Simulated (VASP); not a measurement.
# How long does r²SCAN take for SrP2Se2?

The system is a crystal of composition SrP2Se2. A run at the r²SCAN level (5 atoms, 8×8×8 k mesh) needed 9.9 min in VASP, with 1 MPI rank on an Intel Xeon Platinum 8481C (Sapphire Rapids).

Cell: 5 atoms, space group I4/mmm, edges of 4.331, 4.331 and 6.717 Å, angles of 71.2°, 71.2° and 90°, 22.42 Å³ per atom. Single point with forces, stress and fields on a grid, computed with VASP 6.6.1. Settings: plane waves to 500 eV with PAW (P, Se, Sr_sv); an 8×8×8 k mesh; no spin polarisation. PBE took 90 s with 1 MPI rank on an AMD EPYC (Zen 5). Result: no gap, pressure 3.2 GPa, largest force 1.278 eV/Å.

The forces show that the atoms are well away from equilibrium.

Another cell: 5 atoms, space group I4/mmm, edges of 4.494, 4.494 and 6.051 Å, angles of 68.2°, 68.2° and 90°, 20.80 Å³ per atom. Single point with forces and stress, computed with VASP 6.6.1. Settings: plane waves to 550 eV with PAW (P, Se, Sr_sv); an 8×8×8 k mesh; no spin polarisation. r²SCAN took 9.9 min with 1 MPI rank on an Intel Xeon Platinum 8481C (Sapphire Rapids). Result: no gap, pressure 5.7 GPa, largest force 2.641 eV/Å.

The forces show that the atoms are well away from equilibrium. The time of r²SCAN includes a first step with PBE, which took 3.3 min.

Each step of the r²SCAN run was launched with `mpirun -np 1 vasp_std > vasp.out`.

Times are wall-clock times, each measured once on a host shared with other jobs, which makes it rough. Results belong to these settings; their convergence is not shown here.
